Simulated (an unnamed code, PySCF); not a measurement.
# Timings for C5H10Cl2: CCSD(T) and more

C5H10Cl2 (SMILES CC(C)(CCl)CCl) has 17 atoms, and is taken here as neutral and with spin multiplicity 1. A run at the CCSD(T)/def2-SVP level (156 basis functions) took 47 s in the unnamed code, on 4 threads of an Arm Neoverse V1.

Neighbour distances: C–Cl 1.78 Å, C–C 1.53 Å, C–H 1.09 Å. TDDFT calculations with polarisability, computed with PySCF 2.14.0 (with in-house routines). Settings: density fitting. Each one ran with 1 thread of an Arm Neoverse V1.
- B97-D (STO-3G, 53 functions; 6 singlets and 2 triplets; Tamm–Dancoff): lowest singlet excitation 8.20 eV, HOMO–LUMO gap 8.10 eV
- PBE0 (def2-SVPD, 234 functions; 6 singlets and 2 triplets; also fields on a grid): lowest singlet excitation 7.43 eV, HOMO–LUMO gap 8.77 eV

Another geometry was used too. Neighbour distances: C–Cl 1.81 Å, C–C 1.54 Å, C–H 1.10 Å. Single points, run with the unnamed code. Hardware for each run: 4 threads of an Arm Neoverse V1.
- MP2 (def2-TZVPP, 379 functions; 15 frozen orbitals): 21 s; energy −1115.52580 hartree, correlation energy −1.26177 hartree
- CCSD(T) (def2-SVP, 156 functions; 15 frozen orbitals): 47 s; energy −1114.84471 hartree, correlation energy −1.10824 hartree

No ratio is drawn from the two times, since the runs differ in settings.

Neighbour distances: C–Cl 1.78 Å, C–C 1.53 Å, C–H 1.09 Å. Single point, run with the unnamed code. Settings: def2-SVP (156 functions); no search from other starts. r²SCAN-D4 took 2.8 s on 4 threads of an Arm Neoverse V1. Result: energy −1116.35253 hartree.

The CCSD(T)/def2-SVP run was launched with `dft run input.yaml --threads 4 --pin off --max-ram 7830MiB --events-out events.jsonl --progress --plain --runs-dir runs`.

Times are wall-clock times, each measured once on a host shared with other jobs, which makes it rough. The times of the unnamed code are those of a development build of December 2026. Unless noted, its times include a search for a lower state from other starts. Results belong to these settings; their convergence is not shown here.
